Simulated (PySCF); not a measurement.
# The cost of calculations on NdH14O7

NdH14O7 has 22 atoms, and is taken here with a charge of +3 and with spin multiplicity 1. A run at the M06-L level (201 basis functions) needed 29 s in PySCF, on 4 threads of an Arm Neoverse V1, building on an earlier run. Every run below took under a minute.

Neighbour distances: Nd–O 2.47 to 2.52 Å, O–H 0.98 Å. Single points with forces, computed with PySCF 2.14.0. Settings: Nd lcecp-1-SVP with ECP49, O def2-SVP, H def2-SVP (201 functions); density fitting; 3 f electrons in the core, outside the multiplicity; started from an earlier run. Hardware for each run: 4 threads of an Arm Neoverse V1.

| Method | Energy (hartree) | HOMO–LUMO gap (eV) | Wall time |
| --- | --- | --- | --- |
| BP86 | −567.81055 | 4.80 | 18 s |
| PBE | −567.18391 | 4.79 | 18 s |
| M06-L | −567.69594 | 5.78 | 29 s |

No ratio to PBE is drawn for M06-L, because of a start from an earlier run.

The M06-L run was launched with `OMP_NUM_THREADS=4 python run.py`.

Each time is the wall time of a single run on a host shared with other jobs, which makes it rough. Results belong to these settings; their convergence is not shown here.
